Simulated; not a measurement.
# What PBE0 and CCSD(T) cost for BeAlBSiH4

BeAlBSiH4 has 8 atoms, and is taken here as neutral and with spin multiplicity 1. A run at the CCSD(T)/def2-TZVP level (148 basis functions) needed 22 s, on 1 thread of an Arm Neoverse V2. Every run below took under a minute.

Neighbour distances include: Al–Si 2.42 Å, B–Si 1.81 Å, Al–B 2.19 Å, Be–Si 2.21 Å. Single points, computed with an electronic-structure code. Hardware for each run: 1 thread of an Arm Neoverse V2.
- PBE0 (def2-TZVPD, 181 functions; also forces): 7.8 s; energy −573.57102 hartree, HOMO–LUMO gap 4.11 eV, dipole 1.52 D
- CCSD(T) (def2-TZVP, 148 functions; 11 frozen orbitals): 22 s; energy −572.87155 hartree, correlation energy −0.44675 hartree

No ratio is drawn from the two times, since the runs differ in settings.

The CCSD(T)/def2-TZVP run was launched with `dft run input.yaml --threads 1 --pin off --max-ram 2610MiB --events-out events.jsonl --progress --plain --runs-dir runs`.

Each time is the wall time of a single run on a host shared with other jobs, which makes it rough. The times of the program are those of a development build of December 2026. Unless noted, its times include a search for a lower state from other starts. Results belong to these settings; their convergence is not shown here.
